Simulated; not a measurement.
Timings for Al2Sn2H6: HF and r²SCAN

Al2Sn2H6 has 10 atoms, and is taken here as neutral and with spin multiplicity 1. A run at the r²SCAN-D4/def2-SVP level (118 basis functions) took 3.3 s, on 2 threads of an Arm Neoverse V1. Every run below took under ten seconds.

Neighbour distances: Al–Sn 2.57 to 2.84 Å, Al–Al 2.77 Å, Sn–H 1.87 to 2.10 Å, Al–H 1.57 to 1.74 Å. Single points, run with an electronic-structure code. Each run used 2 threads of an Arm Neoverse V1.

Method     Basis                     Energy (hartree)  Wall time  Notes
r²SCAN-D4  def2-SVP (118 functions)  −916.89005        3.3 s      no search from other starts; core potential
HF         STO-3G (78 functions)     −12407.75236      2.0 s

No ratio is drawn from the two times, since the runs differ in settings.

The r²SCAN-D4/def2-SVP run was launched with:
    dft run input.yaml --threads 2 --pin off --max-ram 4350MiB --events-out events.jsonl --progress --plain --runs-dir runs

Each time is the wall time of a single run on a host shared with other jobs, which makes it rough. The program was a development build of December 2026, and later builds may differ in speed. Unless noted, its times include a search for a lower state from other starts. Results belong to these settings; their convergence is not shown here.
